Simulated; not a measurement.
# The cost of calculations on CH3AgSi

CH3AgSi (SMILES C[Si][Ag]) has 6 atoms, and is taken here as neutral and with spin multiplicity 3, which need not be its ground state. A run at the CCSD(T)/def2-TZVP level (126 basis functions) needed 78 s, on 2 threads of an Intel Xeon at 2.7 GHz.

Neighbour distances: Ag–Si 2.39 Å, Si–C 1.95 Å, C–H 1.09 Å. Single points, computed with an electronic-structure code. Settings: unrestricted. Each one ran with 2 threads of an Intel Xeon at 2.7 GHz.
- r²SCAN-D4 (def2-SVP, 78 functions; no search from other starts; core potential): 2.7 s; energy −476.17537 hartree
- HF (STO-3G, 44 functions): 21 s; energy −5471.25669 hartree

No ratio is drawn from the two times, since the runs differ in settings. ⟨S²⟩ of the unrestricted determinant reaches 2.84, against 2.00 for a pure spin state.

Another geometry was used too. Neighbour distances: Ag–Si 2.38 Å, Si–C 1.91 Å, C–H 1.09 Å. Single point, computed with an electronic-structure code. Settings: def2-TZVP (126 functions); unrestricted; core potential. CCSD(T) (6 frozen orbitals) took 78 s on 2 threads of an Intel Xeon at 2.7 GHz. Result: energy −475.39400 hartree, correlation energy −0.75977 hartree.

The CCSD(T)/def2-TZVP run was launched with `dft run input.yaml --threads 2 --pin off --max-ram 4350MiB --events-out events.jsonl --progress --plain --runs-dir runs`.

Each time is the wall time of a single run on a shared host, where other jobs can slow it. The times of the program are those of a development build of December 2026. Unless noted, its times include a search for a lower state from other starts. The results hold for the settings shown, and need not be converged.
